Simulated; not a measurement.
# C6H2N4 at 3 levels of theory: results, times and hardware

C6H2N4 (SMILES N#Cc1cncc(C#N)n1) has 12 atoms, and is taken here as neutral and with spin multiplicity 1. A run at the CCSD(T)/def2-SVP level (150 basis functions) finished in 2.6 min, on 2 threads of an Intel Xeon at 2.5 GHz (Skylake/Cascade Lake).

Neighbour distances: C–N 1.16 to 1.34 Å, C–C 1.41 to 1.44 Å, C–H 1.09 Å. Single points, computed with an electronic-structure code. Each one ran with 2 threads of an Intel Xeon at 2.5 GHz (Skylake/Cascade Lake).

| Method | Basis | Energy (hartree) | Correlation energy (hartree) | Wall time | Notes |
| --- | --- | --- | --- | --- | --- |
| MP2 | def2-TZVPP (338 functions) | −447.94917 | −1.66412 | 59 s | 10 frozen orbitals |
| CCSD(T) | def2-SVP (150 functions) | −447.23622 | −1.45937 | 2.6 min | 10 frozen orbitals |

No ratio is drawn from the two times, since the runs differ in settings.

Another geometry was used too. Neighbour distances: C–N 1.14 to 1.33 Å, C–C 1.40 to 1.42 Å, C–H 1.08 Å. Single point, computed with an electronic-structure code. Settings: def2-SVP (150 functions); no search from other starts. r²SCAN-D4 took 8.4 s on 2 threads of an Intel Xeon at 2.5 GHz (Skylake/Cascade Lake). Result: energy −448.19884 hartree, HOMO–LUMO gap 3.49 eV.

The CCSD(T)/def2-SVP run was launched with `dft run input.yaml --threads 2 --pin off --max-ram 5220MiB --events-out events.jsonl --progress --plain --runs-dir runs`.

Times are wall-clock times, each measured once on a host shared with other jobs, which makes it rough. The program was a development build of December 2026, and later builds may differ in speed. Unless noted, its times include a search for a lower state from other starts. The results hold for the settings shown, and need not be converged.
